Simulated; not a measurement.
# Timings for CH8GeOSSi: r²SCAN, CCSD(T) and more

CH8GeOSSi (SMILES CO[SiH2][GeH2][SH]) has 13 atoms, and is taken here as neutral and with spin multiplicity 1. A run at the CCSD(T)/def2-SVP level (136 basis functions) needed 16 s, on 2 threads of an Intel Xeon 6975P-C (Granite Rapids).

Neighbour distances include: Ge–S 2.26 Å, Ge–Si 2.39 Å, Si–O 1.68 Å, C–O 1.41 Å. Single points, computed with an electronic-structure code. Each run used 2 threads of an Intel Xeon 6975P-C (Granite Rapids).

| Method | Basis | Energy (hartree) | Correlation energy (hartree) | Wall time | Notes |
| --- | --- | --- | --- | --- | --- |
| MP2 | def2-TZVPP (306 functions) | −2880.32246 | −0.97391 | 10 s | 21 frozen orbitals |
| CCSD(T) | def2-SVP (136 functions) | −2879.57198 | −0.87140 | 16 s | 21 frozen orbitals |

No cost ratio is given, since the runs differ in settings.

Another geometry was used too. Neighbour distances include: Ge–S 2.23 Å, Ge–Si 2.36 Å, Si–O 1.61 Å, C–O 1.39 Å. Single point, run with an electronic-structure code. Settings: def2-SVP (136 functions); no search from other starts. r²SCAN-D4 took 2.2 s on 2 threads of an Intel Xeon 6975P-C (Granite Rapids). Result: energy −2882.18015 hartree, HOMO–LUMO gap 4.77 eV.

The CCSD(T)/def2-SVP run was launched with `dft run input.yaml --threads 2 --pin off --max-ram 5220MiB --events-out events.jsonl --progress --plain --runs-dir runs`.

Each time is the wall time of a single run on a shared host, where other jobs can slow it. The times of the program are those of a development build of December 2026. Unless noted, its times include a search for a lower state from other starts. Results belong to these settings; their convergence is not shown here.
